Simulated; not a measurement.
# What LDA and CCSD(T) cost for C4H7NO

C4H7NO (SMILES CC(C)OC#N) has 13 atoms, and is taken here as neutral and with spin multiplicity 1. A run at the CCSD(T)/def2-TZVPP level (284 basis functions) finished in 5.4 min, on 4 threads of an Arm Neoverse V2. Every run below took under ten minutes.

Neighbour distances: C–O 1.28 to 1.48 Å, C–N 1.16 Å, C–C 1.50 to 1.51 Å, C–H 1.09 Å. Single points, computed with an electronic-structure code. Each run used 4 threads of an Arm Neoverse V2.

| Method | Basis | Energy (hartree) | Correlation energy (hartree) | HOMO–LUMO gap (eV) | Dipole (D) | Wall time | Notes |
| --- | --- | --- | --- | --- | --- | --- | --- |
| LDA | def2-TZVPP (284 functions) | −284.24925 | – | 6.65 | – | 1.4 s |  |
| BLYP-D4 | def2-TZVPP (284 functions) | −286.61499 | – | 6.55 | – | 2.4 s |  |
| B97M-V | def2-TZVPP (284 functions) | −286.66850 | – | 7.20 | – | 11 s |  |
| r²SCAN-D4 | def2-TZVPP (284 functions) | −286.53368 | – | 7.39 | 5.13 | 5.5 s | also forces |
| HSE06-D4 | def2-TZVPP (284 functions) | −286.34914 | – | 8.19 | – | 3.4 s |  |
| PBE0-D4 | def2-TZVPP (284 functions) | −286.36515 | – | 8.97 | – | 3.2 s |  |
| r²SCAN0-D4 | def2-TZVPP (284 functions) | −286.49623 | – | 9.60 | – | 5.5 s |  |
| PBE-QIDH | def2-TZVPP (284 functions) | −286.31627 | – | – | – | 7.0 s | 6 frozen orbitals |
| MP2 | def2-QZVPP (552 functions) | −286.12385 | −1.16455 | – | – | 35 s | 6 frozen orbitals |
| RPA@PBE | def2-TZVPP (284 functions) | −286.62642 | −1.74299 | – | – | 7.5 s | 6 frozen orbitals |
| CCSD(T) | def2-TZVPP (284 functions) | −286.11943 | −1.17274 | – | – | 5.4 min | 6 frozen orbitals |

With matching settings and hardware, PBE-QIDH/def2-TZVPP took about 5.0 times as long as LDA/def2-TZVPP, RPA@PBE/def2-TZVPP about 5.4 times and CCSD(T)/def2-TZVPP about 230 times. No ratio to LDA/def2-TZVPP is drawn for r²SCAN-D4/def2-TZVPP or MP2/def2-QZVPP, since the runs differ in settings.

The CCSD(T)/def2-TZVPP run was launched with `dft run in.yaml --threads 4 --pin off --events-out ev --progress --plain --max-ram 10444MiB`.

Each time is the wall time of a single run on a host shared with other jobs, which makes it rough. The times of the program are those of a development build of December 2026. Unless noted, its times include a search for a lower state from other starts. Results belong to these settings; their convergence is not shown here.
